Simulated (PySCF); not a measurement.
# C9H16P: results and run times by method

C9H16P (SMILES CC(C)(C)[PH+]1C=CCC=C1) has 26 atoms, and is taken here with a charge of +1 and with spin multiplicity 1. An NMR calculation at the PBE0/pcSseg-1 level (257 basis functions) finished in 73 s in PySCF, on 1 thread of an Arm Neoverse V1.

Neighbour distances: C–P 1.78 to 1.84 Å, C–C 1.34 to 1.53 Å, P–H 1.42 Å, C–H 1.09 to 1.11 Å. NMR calculations, computed with PySCF 2.14.0 (with in-house routines). Settings: pcSseg-1 (257 functions); density fitting. Each one ran with 1 thread of an Arm Neoverse V1.
- CAM-B3LYP: 1.8 min; mean C shielding 104.9 ppm, mean H shielding 27.99 ppm, HOMO–LUMO gap 9.36 eV
- PBE0 (continuum solvent, dichloromethane): 73 s; mean C shielding 107.9 ppm, mean H shielding 27.87 ppm, HOMO–LUMO gap 6.96 eV

No cost ratio is given, since the runs differ in settings.

Each time is the wall time of a single run on a shared host, where other jobs can slow it. The results hold for the settings shown, and need not be converged.
